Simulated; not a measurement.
The cost of calculations on C2H9InOSe

C2H9InOSe has 14 atoms, and is taken here as neutral and with spin multiplicity 1. A run at the CCSD(T)/def2-SVP level (145 basis functions) needed 12 s, on 4 threads of an AMD EPYC 9R45 (Zen 5). Every run below took under a minute.

Neighbour distances include: In–Se 2.60 Å, In–O 2.45 Å, In–C 2.14 to 2.15 Å, Se–H 1.47 Å. Single points, run with an electronic-structure code. Settings: core potential. Each one ran with 4 threads of an AMD EPYC 9R45 (Zen 5).

Method     Basis                       Energy (hartree)  Correlation energy (hartree)  HOMO–LUMO gap (eV)  Dipole (D)  Wall time  Notes
LDA        def2-TZVPP (317 functions)  −2743.59036       –                             4.51                –           0.90 s
revPBE-D4  def2-TZVPP (317 functions)  −2748.48786       –                             4.54                –           1.4 s
B97M-V     def2-TZVPP (317 functions)  −2748.20180       –                             4.97                –           5.5 s
r²SCAN-D4  def2-TZVPP (317 functions)  −2748.63687       –                             5.26                2.77        3.0 s      also forces
HSE06-D4   def2-TZVPP (317 functions)  −2748.19632       –                             5.66                –           2.6 s
PBE0-D4    def2-TZVPP (317 functions)  −2748.20414       –                             6.41                –           2.4 s
ωB97X-V    def2-TZVPP (317 functions)  −2748.37178       –                             10.36               –           5.5 s
PBE-QIDH   def2-TZVPP (317 functions)  −2747.65836       –                             –                   –           4.5 s      16 frozen orbitals
MP2        def2-TZVPP (317 functions)  −2746.20430       −1.19857                      –                   –           3.2 s      16 frozen orbitals
RPA@PBE    def2-TZVPP (317 functions)  −2746.79865       −1.86313                      –                   –           4.4 s      16 frozen orbitals
CCSD(T)    def2-SVP (145 functions)    −2745.42302       −0.90763                      –                   –           12 s       16 frozen orbitals

At the same numerical settings on the same kind of machine, PBE-QIDH/def2-TZVPP took about 3.3 times as long as revPBE-D4/def2-TZVPP, MP2/def2-TZVPP about 2.4 times and RPA@PBE/def2-TZVPP about 3.3 times. No ratio to revPBE-D4/def2-TZVPP is drawn for r²SCAN-D4/def2-TZVPP or CCSD(T)/def2-SVP, since the runs differ in settings.

The CCSD(T)/def2-SVP run was launched with:
    dft run in.yaml --threads 4 --pin off --events-out ev --progress --plain --max-ram 11315MiB

Times are wall-clock times, each measured once on a host shared with other jobs, which makes it rough. The program was a development build of December 2026, and later builds may differ in speed. Unless noted, its times include a search for a lower state from other starts. The results hold for the settings shown, and need not be converged.
